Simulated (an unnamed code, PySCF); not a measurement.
# Timings for C3H10N2Si2: r²SCAN, CCSD(T) and more

C3H10N2Si2 (SMILES N=CC1C[SiH2]N[SiH2]1) has 17 atoms, and is taken here as neutral and with spin multiplicity 1. A run at the CCSD(T)/def2-SVP level (156 basis functions) needed 68 s in the unnamed code, on 2 threads of an Intel Xeon at 2.7 GHz.

Neighbour distances include: Si–N 1.74 to 1.75 Å, Si–C 1.89 to 1.92 Å, C–N 1.27 Å, C–C 1.50 to 1.55 Å. Single points, computed with the unnamed code. Hardware for each run: 2 threads of an Intel Xeon at 2.7 GHz.
- MP2 (def2-TZVPP, 379 functions; 15 frozen orbitals): 26 s; energy −807.49849 hartree, correlation energy −1.15308 hartree
- CCSD(T) (def2-SVP, 156 functions; 15 frozen orbitals): 68 s; energy −806.91804 hartree, correlation energy −1.04296 hartree

No ratio is drawn from the two times, since the runs differ in settings.

Another geometry was used too. Neighbour distances include: Si–N 1.74 to 1.75 Å, Si–C 1.89 to 1.91 Å, C–N 1.27 Å, C–C 1.50 to 1.54 Å. NMR calculation, run with PySCF 2.14.0 (with in-house routines). Settings: pcSseg-1 (183 functions); density fitting; CAM-B3LYP. Result: mean C shielding 104.1 ppm, mean H shielding 27.38 ppm, HOMO–LUMO gap 9.84 eV.

Another geometry was used too. Neighbour distances include: Si–N 1.73 to 1.74 Å, Si–C 1.90 to 1.92 Å, C–N 1.26 Å, C–C 1.48 to 1.53 Å. Single point, run with the unnamed code. Settings: def2-SVP (156 functions); no search from other starts. r²SCAN-D4 took 3.9 s on 2 threads of an Intel Xeon at 2.7 GHz. Result: energy −808.31767 hartree.

The CCSD(T)/def2-SVP run was launched with `dft run input.yaml --threads 2 --pin off --max-ram 5220MiB --events-out events.jsonl --progress --plain --runs-dir runs`.

Times are wall-clock times, each measured once on a shared host, where other jobs can slow it. The unnamed code was a development build of December 2026, and later builds may differ in speed. Unless noted, its times include a search for a lower state from other starts. The results hold for the settings shown, and need not be converged.
